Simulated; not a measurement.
How long does CCSDT(Q) take for C2H2?

C2H2 has 4 atoms, and is taken here as neutral and with spin multiplicity 3, which need not be its ground state. A run at the CCSDT(Q)/cc-pVTZ level (88 basis functions) needed 30 s, on one NVIDIA H100 GPU and 2 threads of an AMD EPYC 7R13 (Zen 3).

Neighbour distances: C–C 1.29 Å, C–H 1.09 Å. Single points, run with an electronic-structure code. Settings: unrestricted.

Method    Basis                       Energy (hartree)  Correlation energy (hartree)  Wall time  Hardware                                            Notes
PBE       cc-pVTZ (88 functions)      −77.10748         –                             16 s       1 × NVIDIA H100 + 2 threads, AMD EPYC 7R13 (Zen 3)
revPBE    cc-pVTZ (88 functions)      −77.19803         –                             17 s       1 × NVIDIA H100 + 2 threads, AMD EPYC 7R13 (Zen 3)
r²SCAN    cc-pVTZ (88 functions)      −77.17465         –                             14 s       1 × NVIDIA H100 + 2 threads, AMD EPYC 7R13 (Zen 3)
HF        cc-pVTZ (88 functions)      −76.75846         –                             0.55 s     1 thread, AMD EPYC 7R13 (Zen 3)
B3LYP     cc-pVTZ (88 functions)      −77.21815         –                             17 s       1 × NVIDIA H100 + 2 threads, AMD EPYC 7R13 (Zen 3)
PBE0      cc-pVTZ (88 functions)      −77.11738         –                             16 s       1 × NVIDIA H100 + 2 threads, AMD EPYC 7R13 (Zen 3)
ωB97M-V   cc-pVTZ (88 functions)      −77.17195         –                             16 s       1 × NVIDIA H100 + 2 threads, AMD EPYC 7R13 (Zen 3)
B2PLYP    cc-pVTZ (88 functions)      −77.14140         –                             18 s       1 × NVIDIA H100 + 2 threads, AMD EPYC 7R13 (Zen 3)  2 frozen orbitals
RPA@PBE   cc-pVTZ (88 functions)      −77.19333         −0.46295                      19 s       1 × NVIDIA H100 + 2 threads, AMD EPYC 7R13 (Zen 3)  2 frozen orbitals
CCSD(T)   cc-pVTZ (88 functions)      −77.04272         −0.28425                      19 s       1 × NVIDIA H100 + 2 threads, AMD EPYC 7R13 (Zen 3)  2 frozen orbitals
CCSD(T)   def2-QZVPP (174 functions)  −77.06273         −0.29856                      13 s       4 threads, Arm Neoverse V2                          2 frozen orbitals
CCSDT(Q)  cc-pVTZ (88 functions)      −77.04493         −0.28647                      30 s       1 × NVIDIA H100 + 2 threads, AMD EPYC 7R13 (Zen 3)  2 frozen orbitals

No ratio to PBE/cc-pVTZ is drawn for the higher levels, because of different hardware or settings or searches for a lower state. ⟨S²⟩ of the unrestricted determinant reaches 2.30, against 2.00 for a pure spin state. CCSDT(Q)/cc-pVTZ lies 2.21 millihartree below CCSD(T)/cc-pVTZ. The T1 diagnostic reaches 0.056, so coupled cluster is less dependable here than usual. A busy host probably lengthened several of these runs.

The CCSDT(Q)/cc-pVTZ run was launched with:
    dft run in.yaml --threads 2 --pin off --events-out ev --progress --plain --max-ram 24576MiB --backend cuda --devices 0, --max-vram 18GiB

Each time is the wall time of a single run on a shared host, where other jobs can slow it. Other jobs may have used the GPU too. The times of the program are those of a development build of December 2026. Unless noted, its times include a search for a lower state from other starts. The results hold for the settings shown, and need not be converged.
